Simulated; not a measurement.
# C2H5BBe: results and run times by method

C2H5BBe has 9 atoms, and is taken here as neutral and with spin multiplicity 1. A run at the r²SCAN-D4/def2-SVP level (76 basis functions) finished in 1.6 s, on 1 thread of an Arm Neoverse V2. Every run below took under ten seconds.

Neighbour distances include: C–C 1.57 Å, B–C 1.49 to 1.54 Å, Be–C 1.67 to 1.96 Å, C–H 1.08 to 1.10 Å. Single points, computed with an electronic-structure code. Each one ran with 1 thread of an Arm Neoverse V2.
- r²SCAN-D4 (def2-SVP, 76 functions; no search from other starts): 1.6 s; energy −118.56364 hartree
- HF (STO-3G, 25 functions): 0.12 s; energy −116.44195 hartree

No cost ratio is given, since the runs differ in settings.

The r²SCAN-D4/def2-SVP run was launched with `dft run input.yaml --threads 1 --pin off --max-ram 2610MiB --events-out events.jsonl --progress --plain --runs-dir runs`.

Times are wall-clock times, each measured once on a host shared with other jobs, which makes it rough. The program was a development build of December 2026, and later builds may differ in speed. Unless noted, its times include a search for a lower state from other starts. The results hold for the settings shown, and need not be converged.
